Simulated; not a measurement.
# AlB32N32: results and run times by method

The system is a supercell of composition AlB32N32 with a charge of +2 per cell. A run at the HSE06 level (65 atoms, 1×1×1 shifted k mesh) needed 17 s, on one NVIDIA H100 GPU and 4 threads of an AMD EPYC 7R13 (Zen 3). Every run below took under a minute.

Cell: 65 atoms, edges of 7.212 Å, angles of 90°, 5.77 Å³ per atom. Single point with forces, populations and analysis of states, run with an electronic-structure code. Settings: plane waves to 420 eV with PAW; a 1×1×1 shifted k mesh; spin-polarised; symmetry off. HSE06 took 17 s on one NVIDIA H100 GPU and 4 threads of an AMD EPYC 7R13 (Zen 3). Result: gap 2.48 eV, largest force 0.228 eV/Å, net moment 1.00 μB.

Starting cell: 65 atoms, edges of 7.212 Å, angles of 90°, 5.77 Å³ per atom. Its atoms' positions may differ from those above. Relaxation of the atoms, run with an electronic-structure code. Further output: populations and fields on a grid. Settings: plane waves to 420 eV with PAW; a 1×1×1 shifted k mesh; spin-polarised; symmetry off. PBEsol took 22 s on one NVIDIA H100 GPU and 4 threads of an AMD EPYC 7R13 (Zen 3). Result: gap 1.05 eV, net moment 1.00 μB.

The HSE06 run was launched with `dft run in.yaml --threads 4 --pin off --max-ram 42750MiB --runs-dir r --events-out ev --progress --plain --backend cuda --devices 0, --max-vram 37GiB`.

Each time is the wall time of a single run on a shared host, where other jobs can slow it. Other jobs may have used the GPU too. The program was a development build of December 2026, and later builds may differ in speed. With spin, its times can include a search for a lower state. Gaps lie between the cell's highest filled and lowest empty level on the k mesh. The 1×1×1 mesh is coarse, and a denser one would cost more. Some runs may not have reached the lowest state. The results hold for the settings shown, and need not be converged.
